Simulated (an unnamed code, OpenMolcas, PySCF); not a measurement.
# What PBE and CCSD(T) cost for CH4MgO

CH4MgO (SMILES [CH3][Mg][OH]) has 7 atoms, and is taken here as neutral and with spin multiplicity 1. A run at the CCSD(T)/def2-TZVPP level (150 basis functions) finished in 12 s in the unnamed code, on 4 threads of an Arm Neoverse V2.

Neighbour distances: Mg–O 1.76 Å, Mg–C 2.07 Å, O–H 0.95 Å, C–H 1.09 Å. Single points, computed with the unnamed code. Each run used 4 threads of an Arm Neoverse V2.

| Method | Basis | Energy (hartree) | Correlation energy (hartree) | HOMO–LUMO gap (eV) | Dipole (D) | Wall time | Notes |
| --- | --- | --- | --- | --- | --- | --- | --- |
| LDA | def2-TZVPP (150 functions) | −314.01883 | – | – | – | 0.40 s |  |
| revPBE-D4 | def2-TZVPP (150 functions) | −315.82774 | – | 4.68 | – | 0.55 s |  |
| B97M-V | def2-TZVPP (150 functions) | −315.83264 | – | 4.92 | – | 2.2 s |  |
| r²SCAN-D4 | def2-TZVPP (150 functions) | −315.81198 | – | 5.31 | 0.18 | 1.2 s | also forces |
| HSE06-D4 | def2-TZVPP (150 functions) | −315.65179 | – | 5.80 | – | 0.80 s |  |
| PBE0-D4 | def2-TZVPP (150 functions) | −315.66365 | – | 6.55 | – | 0.70 s |  |
| r²SCANh-D4 | def2-TZVPP (150 functions) | −315.80328 | – | 5.97 | – | 1.2 s |  |
| B2PLYP | def2-TZVPP (150 functions) | −315.75093 | – | – | – | 1.1 s | 3 frozen orbitals |
| MP2 | def2-QZVPP (297 functions) | −315.47490 | −0.70918 | – | – | 3.4 s | 3 frozen orbitals |
| RPA@PBE | def2-TZVPP (150 functions) | −315.72323 | −0.99861 | – | – | 1.4 s | 3 frozen orbitals |
| CCSD(T) | def2-TZVPP (150 functions) | −315.42623 | −0.67561 | – | – | 12 s | 3 frozen orbitals |

At the same numerical settings on the same kind of machine, B2PLYP/def2-TZVPP took about 0.50 times as long as B97M-V/def2-TZVPP, RPA@PBE/def2-TZVPP about 0.66 times and CCSD(T)/def2-TZVPP about 5.2 times. A ratio under one can come from fewer iterations or a quieter host. No ratio to B97M-V/def2-TZVPP is drawn for HSE06-D4/def2-TZVPP, PBE0-D4/def2-TZVPP or MP2/def2-QZVPP, because of different settings or a very short run.

Neighbour distances: Mg–O 1.76 Å, Mg–C 2.07 Å, O–H 0.95 Å, C–H 1.09 Å. Single points, computed with PySCF 2.14.0. Settings: def2-TZVPP (150 functions). Each one ran with 1 thread of an Arm Neoverse V1.

| Method | Energy (hartree) | Correlation energy (hartree) | HOMO–LUMO gap (eV) | Dipole (D) | Notes |
| --- | --- | --- | --- | --- | --- |
| PBE-D4 | −315.63887 | – | 4.69 | 0.04 |  |
| r²SCAN-D4 | −315.81198 | – | 5.31 | 0.18 |  |
| PBE0-D4 | −315.66367 | – | 6.55 | 0.11 |  |
| B2PLYP | −315.75093 | – | – | – | 3 frozen orbitals |
| CCSD(T) | −315.42623 | −0.67561 | – | – | 3 frozen orbitals |

No ratio to PBE-D4 is drawn for the higher levels, since the runs differ in settings.

Another geometry was used too. Neighbour distances: Mg–O 1.69 Å, Mg–C 2.07 Å, O–H 0.95 Å, C–H 1.08 Å. Single points, computed with OpenMolcas 26.06. Each one ran with 1 thread of an Arm Neoverse V1.

| Method | Basis | Energy (hartree) | Correlation energy (hartree) | HOMO–LUMO gap (eV) | Dipole (D) | Notes |
| --- | --- | --- | --- | --- | --- | --- |
| HF | def2-SVP (66 functions) | −314.51774 | – | 10.01 | 3.13 | also forces |
| PBE0 | def2-SVP (66 functions) | −315.43020 | – | 5.40 | 2.52 | also forces |
| MP2 | pcseg-2 (135 functions) | −315.20803 | −0.48502 | – | – | 3 frozen orbitals |
| CCSD(T) | pc-1 (58 functions) | −315.02424 | −0.40004 | – | – | 3 frozen orbitals; Cholesky decomposition |

The CCSD(T)/def2-TZVPP (unnamed code) run was launched with `dft run in.yaml --threads 4 --pin off --events-out ev --progress --plain --max-ram 10444MiB`.

Times are wall-clock times, each measured once on a shared host, where other jobs can slow it. The times of the unnamed code are those of a development build of December 2026. Unless noted, its times include a search for a lower state from other starts. Results belong to these settings; their convergence is not shown here.
